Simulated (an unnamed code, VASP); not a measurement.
# The cost of calculations on LaIrSi3

The system is a crystal of composition LaIrSi3.

Starting cell: 5 atoms, space group I4mm, edges of 5.771 Å, angles of 136.5°, 136.5° and 63.2°, 17.99 Å³ per atom. Relaxations of cell and atoms, run with VASP 6.6.1. Settings: plane waves to 600 eV with PAW (Ir, La, Si); no spin polarisation.
- PBE (7×7×7 mesh): 18 min with 1 MPI rank on an Intel Xeon Platinum 8375C (Ice Lake); relaxed volume 18.27 Å³/atom, no gap
- PBEsol (7×7×7 mesh): 19 min with 1 MPI rank on an Intel Xeon Platinum 8375C (Ice Lake); relaxed volume 17.77 Å³/atom, no gap
- r²SCAN (7×7×7 mesh): 33 min with 1 MPI rank on an Intel Xeon Platinum 8488C (Sapphire Rapids); relaxed volume 18.14 Å³/atom, no gap
- r²SCAN (12×12×12 mesh): 1.7 h with 1 MPI rank on an Intel Xeon 6975P-C (Granite Rapids); relaxed volume 18.15 Å³/atom, no gap

No ratio to PBE is drawn for r²SCAN (7×7×7 mesh) or r²SCAN (12×12×12 mesh), since the runs differ in hardware and settings. The cell relaxes to 18.14 Å³ per atom with r²SCAN (7×7×7 mesh), against 18.27 with PBE.

Another cell: 5 atoms, space group I4mm, edges of 5.814 Å, angles of 136.7°, 136.7° and 63°, 18.28 Å³ per atom. Single point with forces and stress, computed with the unnamed code. Settings: plane waves to 420 eV with PAW; an 8×8×8 k mesh; no spin polarisation. HSE06 result: no gap, pressure −2.7 GPa, largest force 0.192 eV/Å.

The HSE06 run was launched with `dft run input.yaml --threads 4 --pin off --max-ram 8192MiB --backend cpu --events-out ev --progress --plain --runs-dir out`.

Times are wall-clock times, each measured once on a host shared with other jobs, which makes it rough. Results belong to these settings; their convergence is not shown here.
